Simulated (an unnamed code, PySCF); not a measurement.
# Timings for C5H8F2: r²SCAN and more

C5H8F2 (SMILES CC1C(F)CC1F) has 15 atoms, and is taken here as neutral and with spin multiplicity 1.

Neighbour distances: C–F 1.37 Å, C–C 1.52 to 1.55 Å, C–H 1.09 Å. Single points, computed with the unnamed code. Each run used 4 threads of an Arm Neoverse V1.
- r²SCAN-D4 (def2-SVP, 138 functions; no search from other starts): 1.7 s; energy −394.49991 hartree
- HF (STO-3G, 43 functions): 0.18 s; energy −387.76112 hartree

No cost ratio is given, since the runs differ in settings.

Another geometry was used too. Neighbour distances: C–F 1.37 Å, C–C 1.51 to 1.53 Å, C–H 1.10 Å. NMR calculation, computed with PySCF 2.14.0 (with in-house routines). Settings: pcSseg-1 (159 functions); density fitting; continuum solvent, chloroform; ωB97X-D. Result: mean C shielding 130.1 ppm, mean H shielding 28.97 ppm, HOMO–LUMO gap 14.05 eV.

The r²SCAN-D4/def2-SVP run was launched with `dft run input.yaml --threads 4 --pin off --max-ram 7830MiB --events-out events.jsonl --progress --plain --runs-dir runs`.

Times are wall-clock times, each measured once on a shared host, where other jobs can slow it. The times of the unnamed code are those of a development build of December 2026. Unless noted, its times include a search for a lower state from other starts. The results hold for the settings shown, and need not be converged.
